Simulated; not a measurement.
# The cost of calculations on Si23C24

The system is a supercell of composition Si23C24 with a charge of −1 per cell. A run at the r²SCAN level (47 atoms, 4×3×2 k mesh) needed 5.1 min, on 4 threads of an Arm Neoverse V1.

Starting cell: 47 atoms, edges of 6.152, 9.228 and 10.096 Å, angles of 90°, 90° and 120°, 10.56 Å³ per atom. Relaxation of the atoms, run with an electronic-structure code. Further output: populations and field gradients. Settings: plane waves to 420 eV with PAW; a 4×3×2 k mesh; spin-polarised. PBE took 15 min on 4 threads of an Arm Neoverse V1. Result: gap 0.46 eV, net moment 1.00 μB.

Cell: 47 atoms, edges of 6.152, 9.228 and 10.096 Å, angles of 90°, 90° and 120°, 10.56 Å³ per atom. Its atoms' positions may differ from those above. Single point with forces, stress, populations and field gradients, run with an electronic-structure code. Settings: plane waves to 500 eV with PAW; a 4×3×2 k mesh; spin-polarised. r²SCAN took 5.1 min on 4 threads of an Arm Neoverse V1. Result: gap 0.83 eV, largest force 0.254 eV/Å, net moment 1.00 μB.

The r²SCAN run was launched with `dft run input.yaml --threads 4 --pin off --max-ram 10240MiB --backend cpu --events-out ev --progress --plain --runs-dir out`.

Times are wall-clock times, each measured once on a host shared with other jobs, which makes it rough. The times of the program are those of a development build of December 2026. With spin, its times can include a search for a lower state. Gaps lie between the cell's highest filled and lowest empty level on the k mesh. Some runs may not have reached the lowest state. The results hold for the settings shown, and need not be converged.
